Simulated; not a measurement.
# How long does HSE06 take for NaHf31O64?

The system is a supercell of composition NaHf31O64. A run at the HSE06 level (96 atoms, 1×1×1 shifted k mesh) finished in 3.8 min, on one NVIDIA GB300 GPU and 8 threads of an Arm Neoverse V2. Every run below took under five minutes.

Cell: 96 atoms, edges of 10.457, 10.035 and 10.083 Å, angles of 90°, 11.02 Å³ per atom. Single point with forces, populations and analysis of states, run with an electronic-structure code. Settings: plane waves to 420 eV with PAW; a 1×1×1 shifted k mesh; spin-polarised; symmetry off. HSE06 took 3.8 min on one NVIDIA GB300 GPU and 8 threads of an Arm Neoverse V2. Result: gap 0.74 eV, largest force 2.385 eV/Å, net moment 3.00 μB.

The forces show that the atoms are well away from equilibrium.

Starting cell: 96 atoms, edges of 10.457, 10.035 and 10.083 Å, angles of 90°, 11.02 Å³ per atom. Its atoms' positions may differ from those above. Relaxation of the atoms, run with an electronic-structure code. Further output: populations. Settings: plane waves to 420 eV with PAW; a 1×1×1 shifted k mesh; spin-polarised; symmetry off. PBEsol took 42 s on one NVIDIA GB300 GPU and 8 threads of an Arm Neoverse V2. Result: no gap, net moment 3.00 μB.

The HSE06 run was launched with `dft run in.yaml --threads 8 --pin off --max-ram 118750MiB --runs-dir r --events-out ev --progress --plain --backend cuda --devices 0,`.

Each time is the wall time of a single run on a host shared with other jobs, which makes it rough. Other jobs may have used the GPU too. The program was a development build of December 2026, and later builds may differ in speed. With spin, its times can include a search for a lower state. Gaps lie between the cell's highest filled and lowest empty level on the k mesh. The 1×1×1 mesh is coarse, and a denser one would cost more. Results belong to these settings; their convergence is not shown here.
